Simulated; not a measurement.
# The cost of calculations on Al7O12

The system is a slab of composition Al7O12. A run at the r²SCAN+rVV10 level (19 atoms, 9×9×1 k mesh) needed 19 s, on one NVIDIA H100 GPU and 4 threads of an AMD EPYC 7R13 (Zen 3). Every run below took under five minutes.

Starting cell: 19 atoms, edges of 4.811, 4.811 and 27.536 Å, angles of 90°, 90° and 120°. Relaxation of the atoms, computed with an electronic-structure code. Further output: populations. Settings: plane waves to 420 eV with PAW (an earlier set); a 9×9×1 k mesh; spin-polarised. PBE took 64 s on one NVIDIA H100 GPU and 4 threads of an AMD EPYC 7R13 (Zen 3). Result: gap 0.48 eV, net moment 3.00 μB.

Another structure of this composition: 19 atoms, edges of 4.754, 4.754 and 27.395 Å, angles of 90°, 90° and 120°. Single point with forces and populations, computed with an electronic-structure code. Settings: plane waves to 500 eV with PAW (an earlier set); a 9×9×1 k mesh; spin-polarised. r²SCAN+rVV10 took 19 s on one NVIDIA H100 GPU and 4 threads of an AMD EPYC 7R13 (Zen 3). Result: gap 1.41 eV, largest force 1.133 eV/Å, net moment 3.00 μB.

The forces show that the atoms are well away from equilibrium.

Times are wall-clock times, each measured once on a shared host, where other jobs can slow it. Other jobs may have used the GPU too. The program was a development build of December 2026, and later builds may differ in speed. With spin, its times can include a search for a lower state. Gaps lie between the cell's highest filled and lowest empty level on the k mesh. Some runs may not have reached the lowest state. Results belong to these settings; their convergence is not shown here.
